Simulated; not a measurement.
The cost of calculations on CH3B2O

CH3B2O has 7 atoms, and is taken here as neutral and with spin multiplicity 2. A run at the CCSD(T)/def2-TZVPP level (166 basis functions) took 78 s, on 2 threads of an Arm Neoverse V2. Every run below took under five minutes.

Neighbour distances include: C–O 1.55 Å, B–O 1.29 Å, B–C 1.50 to 1.57 Å, C–H 1.09 Å. Single points, computed with an electronic-structure code. Settings: def2-TZVPP (166 functions); unrestricted. Each one ran with 2 threads of an Arm Neoverse V2.

Method     Energy (hartree)  Correlation energy (hartree)  Wall time  Notes
PBE-D4     −164.57839        –                             2.0 s
r²SCAN-D4  −164.69800        –                             4.5 s
B3LYP-D4   −164.80751        –                             2.7 s
PBE0-D4    −164.59013        –                             2.5 s
ωB97M-V    −164.72248        –                             8.5 s
CCSD(T)    −164.43016        −0.61484                      78 s       4 frozen orbitals

No ratio to PBE-D4 is drawn for the higher levels, because of different settings or searches for a lower state.

The CCSD(T) run was launched with:
    dft run in.yaml --threads 2 --pin off --events-out ev --progress --plain --max-ram 4352MiB

Each time is the wall time of a single run on a shared host, where other jobs can slow it. The times of the program are those of a development build of December 2026. Unless noted, its times include a search for a lower state from other starts. The results hold for the settings shown, and need not be converged.
